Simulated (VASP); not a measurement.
# YbBi2O4Cl at 2 levels of theory: results, times and hardware

The system is a crystal of composition YbBi2O4Cl. A run at the r²SCAN level (8 atoms, 6×6×3 k mesh) took 25 min in VASP, with 1 MPI rank on an Intel Xeon.

Cell: 8 atoms, space group P4/mmm, edges of 3.827, 3.827 and 8.856 Å, angles of 90°, 16.21 Å³ per atom. Single point with forces and stress, run with VASP 6.6.1. Settings: plane waves to 600 eV with PAW (Bi_d, Cl, O, Yb); a 7×7×3 k mesh; no spin polarisation. PBEsol took 9.5 min with 1 MPI rank on an Intel Xeon. Result: no gap, pressure −0.2 GPa, largest force 0.053 eV/Å.

Another cell: 8 atoms, space group P4/mmm, edges of 3.821, 3.821 and 8.842 Å, angles of 90°, 16.14 Å³ per atom. Single point with forces, stress and populations, computed with VASP 6.6.1. Settings: plane waves to 520 eV with PAW (Bi_d, Cl, O, Yb); a 6×6×3 k mesh; spin-polarised. r²SCAN took 25 min with 1 MPI rank on an Intel Xeon. Result: gap 0.76 eV, pressure 1.6 GPa, largest force 0.068 eV/Å, net moment 1.00 μB.

The time of r²SCAN includes a first step with PBE, which took 13 min.

Each step of the r²SCAN run was launched with `mpirun -np 1 vasp_std > vasp.out`.

Each time is the wall time of a single run on a host shared with other jobs, which makes it rough. Gaps are read on the k mesh, which can miss the band edges. Results belong to these settings; their convergence is not shown here.
